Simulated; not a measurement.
# How long does r²SCAN take for C4H5ClN2O?

C4H5ClN2O (SMILES COn1cc(Cl)cn1) has 13 atoms, and is taken here as neutral and with spin multiplicity 1. A run at the r²SCAN-D4/def2-SVP level (141 basis functions) took 6.6 s, on 2 threads of an Intel Xeon at 2.5 GHz (Skylake/Cascade Lake).

Neighbour distances include: C–Cl 1.71 Å, N–O 1.37 Å, C–O 1.41 Å, N–N 1.31 Å. Single points, run with an electronic-structure code. Each one ran with 2 threads of an Intel Xeon at 2.5 GHz (Skylake/Cascade Lake).
- r²SCAN-D4 (def2-SVP, 141 functions; no search from other starts): 6.6 s; energy −799.65523 hartree, HOMO–LUMO gap 5.37 eV
- HF (STO-3G, 49 functions): 1.1 s; energy −788.34943 hartree

No ratio is drawn from the two times, since the runs differ in settings.

The r²SCAN-D4/def2-SVP run was launched with `dft run input.yaml --threads 2 --pin off --max-ram 5220MiB --events-out events.jsonl --progress --plain --runs-dir runs`.

Times are wall-clock times, each measured once on a host shared with other jobs, which makes it rough. The program was a development build of December 2026, and later builds may differ in speed. Unless noted, its times include a search for a lower state from other starts. Results belong to these settings; their convergence is not shown here.
